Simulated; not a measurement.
# What PBE and CCSDT(Q) cost for SiN2H

SiN2H has 4 atoms, and is taken here as neutral and with spin multiplicity 4, which need not be its ground state. A run at the CCSDT(Q)/cc-pVDZ level (51 basis functions) took 3.1 min, on 1 thread of an Arm Neoverse V2. Every run below took under five minutes.

Neighbour distances: Si–N 1.60 Å, N–N 1.25 Å, N–H 1.03 Å. Single points, computed with an electronic-structure code. Settings: unrestricted.

| Method | Basis | Energy (hartree) | Correlation energy (hartree) | Dipole (D) | Wall time | Hardware | Notes |
| --- | --- | --- | --- | --- | --- | --- | --- |
| PBE | cc-pVDZ (51 functions) | −399.14521 | – | – | 3.0 s | 1 thread, Arm Neoverse V2 |  |
| r²SCAN | cc-pVDZ (51 functions) | −399.32851 | – | 2.90 | 5.5 s | 1 thread, Arm Neoverse V2 | also forces |
| HF | cc-pVDZ (51 functions) | −398.25792 | – | – | 1.1 s | 1 thread, Arm Neoverse V2 |  |
| B3LYP | cc-pVDZ (51 functions) | −399.42849 | – | – | 2.1 s | 1 thread, Arm Neoverse V2 |  |
| BHLYP | cc-pVDZ (51 functions) | −399.34709 | – | – | 2.6 s | 1 thread, Arm Neoverse V2 |  |
| r²SCANh | cc-pVDZ (51 functions) | −399.31886 | – | – | 6.0 s | 1 thread, Arm Neoverse V2 |  |
| B2PLYP | cc-pVDZ (51 functions) | −399.17846 | – | – | 2.9 s | 1 thread, Arm Neoverse V2 | 7 frozen orbitals |
| MP2 | cc-pVDZ (51 functions) | −398.61261 | −0.35469 | – | 1.8 s | 1 thread, Arm Neoverse V2 | no frozen orbitals |
| RPA@PBE | cc-pVDZ (51 functions) | −398.81983 | −0.59884 | – | 4.3 s | 1 thread, Arm Neoverse V2 | 7 frozen orbitals |
| CCSD(T) | cc-pVDZ (51 functions) | −398.65301 | −0.39509 | – | 39 s | 1 thread, Arm Neoverse V2 | 7 frozen orbitals; also forces |
| CCSD(T) | def2-TZVPP (118 functions) | −398.79437 | −0.48454 | – | 7.0 s | 1 × NVIDIA H100 + 2 threads, AMD EPYC 7R13 (Zen 3) | 7 frozen orbitals |
| CCSDT(Q) | cc-pVDZ (51 functions) | −398.65585 | −0.39793 | – | 3.1 min | 1 thread, Arm Neoverse V2 | 7 frozen orbitals |

No ratio to PBE/cc-pVDZ is drawn for the higher levels, because of different hardware or settings or searches for a lower state. CCSDT(Q)/cc-pVDZ lies 2.84 millihartree below CCSD(T)/cc-pVDZ.

The CCSDT(Q)/cc-pVDZ run was launched with `dft run in.yaml --threads 1 --pin off --events-out ev --progress --plain --max-ram 2393MiB`.

Times are wall-clock times, each measured once on a shared host, where other jobs can slow it. Other jobs may have used the GPU too. The times of the program are those of a development build of December 2026. Unless noted, its times include a search for a lower state from other starts. The results hold for the settings shown, and need not be converged.
